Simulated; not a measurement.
# The cost of calculations on CH10O4Si3

CH10O4Si3 has 18 atoms, and is taken here as neutral and with spin multiplicity 1. A geometry optimisation at the B3LYP-D4/STO-3G level (62 basis functions) took 2.9 min, on 1 thread of an Intel Xeon Platinum 8559C (Emerald Rapids). Every run below took under ten minutes.

Neighbour distances at the start include: Si–O 1.68 Å, C–O 1.42 Å, Si–H 1.46 Å, O–H 1.01 Å. Geometry optimisation, run with an electronic-structure code. Settings: STO-3G (62 functions). B3LYP-D4 took 2.9 min on 1 thread of an Intel Xeon Platinum 8559C (Emerald Rapids). Result: energy −1198.91847 hartree, dipole 1.19 D.

Neighbour distances at the start include: Si–O 1.68 Å, C–O 1.42 Å, Si–H 1.46 Å, O–H 1.01 Å. Geometry optimisation, computed with an electronic-structure code. Settings: 6-31G (104 functions). r²SCAN-D4 took 7.6 min on 2 threads of an Intel Xeon at 2.5 GHz (Skylake/Cascade Lake). Result: energy −1213.17431 hartree, dipole 1.28 D.

The B3LYP-D4/STO-3G run was launched with `dft run input.yaml --threads 1 --pin off --max-ram 2048MiB --backend cpu --events-out ev --progress --plain --runs-dir out`.

Each time is the wall time of a single run on a shared host, where other jobs can slow it. The program was a development build of December 2026, and later builds may differ in speed. Unless noted, its times include a search for a lower state from other starts. The results hold for the settings shown, and need not be converged.
